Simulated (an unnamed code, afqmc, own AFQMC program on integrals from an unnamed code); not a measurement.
# What PBE and CCSD(T) cost for C2H6AlBrS

C2H6AlBrS has 11 atoms, and is taken here as neutral and with spin multiplicity 1. A run at the CCSD(T)/def2-QZVPP level (523 basis functions) took 92 s in the unnamed code, on one NVIDIA H100 GPU and 1 thread of an AMD EPYC 7R13 (Zen 3).

Neighbour distances include: Al–Br 2.27 Å, Al–S 2.19 Å, Al–C 1.95 Å, C–C 1.53 Å. Single points, computed with the unnamed code. Each one ran with one NVIDIA H100 GPU and 1 thread of an AMD EPYC 7R13 (Zen 3).

| Method | Basis | Energy (hartree) | Correlation energy (hartree) | Wall time | Notes |
| --- | --- | --- | --- | --- | --- |
| PBE | def2-TZVP (220 functions) | −3293.96227 | – | 5.5 s | unrestricted |
| r²SCAN | def2-TZVP (220 functions) | −3294.65742 | – | 5.5 s | unrestricted |
| HF | def2-SVP (126 functions) | −3290.65274 | – | 17 s | unrestricted |
| B3LYP | def2-TZVP (220 functions) | −3294.84745 | – | 8.0 s | unrestricted |
| PBE0 | def2-TZVP (220 functions) | −3294.12551 | – | 7.5 s | unrestricted |
| ωB97M-V | def2-TZVP (220 functions) | −3294.54474 | – | 15 s | unrestricted |
| B2PLYP | def2-TZVP (220 functions) | −3294.02931 | – | 6.5 s | 26 frozen orbitals; unrestricted |
| CCSD(T) | def2-TZVPP (278 functions) | −3292.13465 | −0.85820 | 8.0 s | 26 frozen orbitals |
| CCSD(T) | def2-QZVPP (523 functions) | −3292.26436 | −0.91706 | 92 s | 26 frozen orbitals |

No ratio to PBE/def2-TZVP is drawn for the higher levels, because of different settings or searches for a lower state.

The geometry is the same as above. Single point, run with afqmc (an in-house AFQMC program). Settings: def2-SVP (126 functions); 30 correlated electrons; integrals made beforehand. AFQMC/CISD (phaseless, with the CISD trial state; statistical error 0.41 millihartree) result: energy −3291.33054 hartree.

The CCSD(T)/def2-QZVPP run was launched with `dft run in.yaml --threads 1 --pin off --events-out ev --progress --plain --max-ram 24576MiB --backend cuda --devices 0, --max-vram 18GiB`.

Each time is the wall time of a single run on a host shared with other jobs, which makes it rough. Other jobs may have used the GPU too. The unnamed code was a development build of December 2026, and later builds may differ in speed. Unless noted, its times include a search for a lower state from other starts. Results belong to these settings; their convergence is not shown here.
